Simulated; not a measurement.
How long does CCSD(T) take for CH6F2N?

CH6F2N (SMILES FCF.[NH4+]) has 10 atoms, and is taken here with a charge of +1 and with spin multiplicity 1. A run at the CCSD(T)/def2-TZVPPD level (256 basis functions) finished in 3.8 min, on 4 threads of an Arm Neoverse N1. Every run below took under five minutes.

Neighbour distances: C–F 1.35 to 1.38 Å, N–H 1.02 to 1.04 Å, C–H 1.09 Å. No bond of normal length joins NH4 and CH2F2, which come within 1.79 Å. Single points, run with an electronic-structure code. Hardware for each run: 4 threads of an Arm Neoverse N1.

Method     Basis                        Energy (hartree)  Correlation energy (hartree)  HOMO–LUMO gap (eV)  Wall time  Notes
PBE-D4     def2-TZVPPD (256 functions)  −295.72773        –                             –                   2.6 s
revPBE-D4  def2-TZVPPD (256 functions)  −295.95337        –                             –                   2.6 s
B97M-V     def2-TZVPPD (256 functions)  −295.95248        –                             –                   12 s
r²SCAN-D4  def2-TZVPPD (256 functions)  −295.89970        –                             –                   4.5 s
HF         STO-3G (26 functions)        −290.51777        –                             –                   0.10 s
B3LYP-D4   def2-TZVPPD (256 functions)  −296.05143        –                             –                   3.6 s
HSE06-D4   def2-TZVPPD (256 functions)  −295.72407        –                             –                   3.7 s
PBE0-D4    def2-TZVPPD (256 functions)  −295.73762        –                             9.35                3.3 s
B2PLYP     def2-TZVPPD (256 functions)  −295.85232        –                             –                   7.5 s      4 frozen orbitals
MP2        def2-QZVPPD (456 functions)  −295.58492        −0.97811                      –                   24 s       4 frozen orbitals
CCSD(T)    def2-TZVPPD (256 functions)  −295.55610        −0.96158                      –                   3.8 min    4 frozen orbitals

At the same numerical settings on the same kind of machine, PBE0-D4/def2-TZVPPD took about 1.2 times as long as PBE-D4/def2-TZVPPD, B2PLYP/def2-TZVPPD about 2.9 times and CCSD(T)/def2-TZVPPD about 88 times. No ratio to PBE-D4/def2-TZVPPD is drawn for MP2/def2-QZVPPD, since the runs differ in settings.

The CCSD(T)/def2-TZVPPD run was launched with:
    dft run in.yaml --threads 4 --pin off --events-out ev --progress --plain --max-ram 9574MiB

Times are wall-clock times, each measured once on a host shared with other jobs, which makes it rough. The program was a development build of December 2026, and later builds may differ in speed. Unless noted, its times include a search for a lower state from other starts. Results belong to these settings; their convergence is not shown here.
